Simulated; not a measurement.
# CH5FSi2: results and run times by method

CH5FSi2 (SMILES F[SiH+][CH][SiH3]) has 9 atoms, and is taken here with a charge of +1 and with spin multiplicity 2. A run at the r²SCAN-D4/def2-SVP level (89 basis functions) needed 4.2 s, on 1 thread of an Intel Xeon Platinum 8259CL (Cascade Lake). Every run below took under ten seconds.

Neighbour distances: Si–F 1.58 Å, Si–C 1.81 to 1.91 Å, Si–H 1.44 to 1.47 Å, C–H 1.09 Å. Single points, run with an electronic-structure code. Settings: unrestricted. Hardware for each run: 1 thread of an Intel Xeon Platinum 8259CL (Cascade Lake).
- r²SCAN-D4 (def2-SVP, 89 functions; no search from other starts): 4.2 s; energy −719.21112 hartree
- HF (STO-3G, 33 functions): 0.42 s; energy −709.33988 hartree

No ratio is drawn from the two times, since the runs differ in settings.

The r²SCAN-D4/def2-SVP run was launched with `dft run input.yaml --threads 1 --pin off --max-ram 2610MiB --events-out events.jsonl --progress --plain --runs-dir runs`.

Each time is the wall time of a single run on a shared host, where other jobs can slow it. The program was a development build of December 2026, and later builds may differ in speed. Unless noted, its times include a search for a lower state from other starts. The results hold for the settings shown, and need not be converged.
